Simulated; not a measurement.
# How long does r²SCAN take for C3H5F2In?

C3H5F2In has 11 atoms, and is taken here as neutral and with spin multiplicity 1. A run at the r²SCAN-D4/def2-SVP level (121 basis functions) finished in 3.3 s, on 2 threads of an Arm Neoverse V1. Every run below took under ten seconds.

Neighbour distances: In–F 2.09 Å, C–F 1.40 Å, C–C 1.32 to 1.49 Å, C–H 1.08 to 1.09 Å. No bond of normal length joins C3H5F and InF, which come within 2.40 Å. Single points, run with an electronic-structure code. Each one ran with 2 threads of an Arm Neoverse V1.
- r²SCAN-D4 (def2-SVP, 121 functions; no search from other starts; core potential): 3.3 s; energy −506.84131 hartree, HOMO–LUMO gap 4.45 eV
- HF (STO-3G, 57 functions): 0.83 s; energy −5993.97435 hartree

No ratio is drawn from the two times, since the runs differ in settings.

The r²SCAN-D4/def2-SVP run was launched with `dft run input.yaml --threads 2 --pin off --max-ram 5220MiB --events-out events.jsonl --progress --plain --runs-dir runs`.

Each time is the wall time of a single run on a host shared with other jobs, which makes it rough. The times of the program are those of a development build of December 2026. Unless noted, its times include a search for a lower state from other starts. Results belong to these settings; their convergence is not shown here.
